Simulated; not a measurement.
How long does HSE06 take for CuAl32P32?

The system is a supercell of composition CuAl32P32 with a charge of +1 per cell. A run at the HSE06 level (65 atoms, 1×1×1 shifted k mesh) took 11 s, on one NVIDIA GB200 GPU and 8 threads of an Arm Neoverse V2. Every run below took under a minute.

Cell: 65 atoms, edges of 10.940 Å, angles of 90°, 20.14 Å³ per atom. Single point with forces, populations and analysis of states, computed with an electronic-structure code. Settings: plane waves to 420 eV with PAW; a 1×1×1 shifted k mesh; no spin polarisation; symmetry off. HSE06 took 11 s on one NVIDIA GB200 GPU and 8 threads of an Arm Neoverse V2. Result: gap 2.59 eV, largest force 0.109 eV/Å.

Starting cell: 65 atoms, edges of 10.940 Å, angles of 90°, 20.14 Å³ per atom. Its atoms' positions may differ from those above. Relaxation of the atoms, computed with an electronic-structure code. Further output: populations. Settings: plane waves to 420 eV with PAW; a 1×1×1 shifted k mesh; no spin polarisation; symmetry off. PBEsol took 2.9 s on one NVIDIA GB200 GPU and 8 threads of an Arm Neoverse V2. Result: gap 1.67 eV.

The HSE06 run was launched with:
    dft run in.yaml --threads 8 --pin off --max-ram 118750MiB --runs-dir r --events-out ev --progress --plain --backend cuda --devices 0, --max-vram 170GiB

Times are wall-clock times, each measured once on a host shared with other jobs, which makes it rough. Other jobs may have used the GPU too. The times of the program are those of a development build of December 2026. Gaps lie between the cell's highest filled and lowest empty level on the k mesh. The results hold for the settings shown, and need not be converged.
